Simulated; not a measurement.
# Ba8Ti8HO23 at 2 levels of theory: results, times and hardware

The system is a supercell of composition Ba8Ti8HO23. A run at the r²SCAN level (40 atoms, 1×1×1 shifted k mesh) finished in 5.0 s, on one NVIDIA GB200 GPU and 8 threads of an Arm Neoverse V2. Every run below took under a minute.

Cell: 40 atoms, edges of 7.940 Å, angles of 90°, 12.52 Å³ per atom. Single point with forces, populations and analysis of states, computed with an electronic-structure code. Settings: plane waves to 500 eV with PAW; a 1×1×1 shifted k mesh; spin-polarised; symmetry off. r²SCAN took 5.0 s on one NVIDIA GB200 GPU and 8 threads of an Arm Neoverse V2. Result: gap 0.25 eV, largest force 0.092 eV/Å, net moment 1.00 μB.

Another structure of this composition, at the start: 40 atoms, edges of 8.038 Å, angles of 90°, 12.99 Å³ per atom. Relaxation of the atoms, run with an electronic-structure code. Further output: populations and fields on a grid. Settings: plane waves to 420 eV with PAW; a 2×2×2 shifted k mesh; spin-polarised. PBE took 30 s on 8 threads of an Arm Neoverse V2. Result: gap 0.07 eV, net moment 1.00 μB.

The r²SCAN run was launched with `dft run in.yaml --threads 8 --pin off --max-ram 118750MiB --runs-dir r --events-out ev --progress --plain --backend cuda --devices 0, --max-vram 170GiB`.

Times are wall-clock times, each measured once on a shared host, where other jobs can slow it. Other jobs may have used the GPU too. The times of the program are those of a development build of December 2026. With spin, its times can include a search for a lower state. Gaps lie between the cell's highest filled and lowest empty level on the k mesh. The 1×1×1 mesh is coarse, and a denser one would cost more. Results belong to these settings; their convergence is not shown here.
